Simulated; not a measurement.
# C4H6Si: results and run times by method

C4H6Si (SMILES C=C=C1C[SiH2]1) has 11 atoms, and is taken here as neutral and with spin multiplicity 1. A run at the CCSD(T)/def2-TZVPP level (250 basis functions) took 1.7 min, on 4 threads of an Arm Neoverse V2. Every run below took under five minutes.

Neighbour distances: Si–C 1.82 to 1.86 Å, C–C 1.29 to 1.52 Å, Si–H 1.48 Å, C–H 1.08 to 1.09 Å. Single points, computed with an electronic-structure code. Each run used 4 threads of an Arm Neoverse V2.

| Method | Basis | Energy (hartree) | Correlation energy (hartree) | HOMO–LUMO gap (eV) | Dipole (D) | Wall time | Notes |
| --- | --- | --- | --- | --- | --- | --- | --- |
| LDA | def2-TZVPP (250 functions) | −442.86337 | – | 4.51 | – | 1.1 s |  |
| revPBE-D4 | def2-TZVPP (250 functions) | −445.40981 | – | 4.52 | – | 1.8 s |  |
| B97M-V | def2-TZVPP (250 functions) | −445.41875 | – | 4.96 | – | 7.5 s |  |
| r²SCAN-D4 | def2-TZVPP (250 functions) | −445.36331 | – | 4.91 | 0.67 | 4.2 s | also forces |
| HF | def2-mTZVPP (133 functions) | −443.82928 | – | – | 1.01 | 0.40 s | density fitting; also forces |
| HSE06-D4 | def2-TZVPP (250 functions) | −445.15719 | – | 5.74 | – | 2.7 s |  |
| PBE0-D4 | def2-TZVPP (250 functions) | −445.17336 | – | 6.51 | – | 2.5 s |  |
| r²SCANh-D4 | def2-TZVPP (250 functions) | −445.35334 | – | 5.65 | – | 4.2 s |  |
| B2PLYP | def2-TZVPP (250 functions) | −445.21615 | – | – | – | 4.7 s | 9 frozen orbitals |
| MP2 | def2-QZVPP (478 functions) | −444.66500 | −0.80290 | – | – | 19 s | 9 frozen orbitals |
| RPA@PBE | def2-TZVPP (250 functions) | −445.05794 | −1.26595 | – | – | 4.6 s | 9 frozen orbitals |
| CCSD(T) | def2-TZVPP (250 functions) | −444.68085 | −0.83426 | – | – | 1.7 min | 9 frozen orbitals |

With matching settings and hardware, B2PLYP/def2-TZVPP took about 4.5 times as long as LDA/def2-TZVPP, RPA@PBE/def2-TZVPP about 4.3 times and CCSD(T)/def2-TZVPP about 98 times. No ratio to LDA/def2-TZVPP is drawn for r²SCAN-D4/def2-TZVPP or MP2/def2-QZVPP, since the runs differ in settings.

Neighbour distances at the start: Si–C 1.85 to 1.89 Å, C–C 1.31 to 1.52 Å, Si–H 1.50 Å, C–H 1.10 to 1.11 Å. Geometry optimisations, run with an electronic-structure code.

| Method | Basis | Energy (hartree) | Dipole (D) | Wall time | Hardware |
| --- | --- | --- | --- | --- | --- |
| r²SCAN-D4 | def2-SVP (104 functions) | −445.08686 | 0.66 | 46 s | 1 thread, Arm Neoverse V2 |
| PBE0-D4 | def2-TZVP (197 functions) | −445.17163 | 0.69 | 34 s | 4 threads, Arm Neoverse V2 |

No cost ratio is given, since the runs differ in hardware and settings.

The CCSD(T)/def2-TZVPP run was launched with `dft run in.yaml --threads 4 --pin off --events-out ev --progress --plain --max-ram 10444MiB`.

Times are wall-clock times, each measured once on a host shared with other jobs, which makes it rough. The times of the program are those of a development build of December 2026. Unless noted, its times include a search for a lower state from other starts. The results hold for the settings shown, and need not be converged.
